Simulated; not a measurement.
# In6 at 3 levels of theory: results, times and hardware

In6 has 6 atoms, and is taken here with a charge of −1 and with spin multiplicity 2. A run at the PBE0-D4/def2-SVP level (156 basis functions) finished in 8.5 s, on 4 threads of an Intel Xeon 6975P-C (Granite Rapids). Every run below took under a minute.

Neighbour distances: In–In 2.92 to 2.93 Å. Single points, run with an electronic-structure code. Settings: def2-SVP (156 functions); unrestricted; no search from other starts; core potential. Hardware for each run: 4 threads of an Intel Xeon 6975P-C (Granite Rapids).
- PBE-D4 (started from an earlier run): 2.9 s; energy −1141.08760 hartree
- B97M-V (started from an earlier run): 12 s; energy −1141.03253 hartree
- PBE0-D4: 8.5 s; energy −1141.05108 hartree

No ratio to PBE-D4 is drawn for B97M-V or PBE0-D4, because of different settings or a start from an earlier run. The highest filled level lies above zero in at least one run, where the extra charge is then held only by the finite basis.

The PBE0-D4 run was launched with `dft run in.yaml --threads 4 --pin off --events-out ev --progress --plain --max-ram 4787MiB`.

Each time is the wall time of a single run on a host shared with other jobs, which makes it rough. The times of the program are those of a development build of December 2026. Results belong to these settings; their convergence is not shown here.
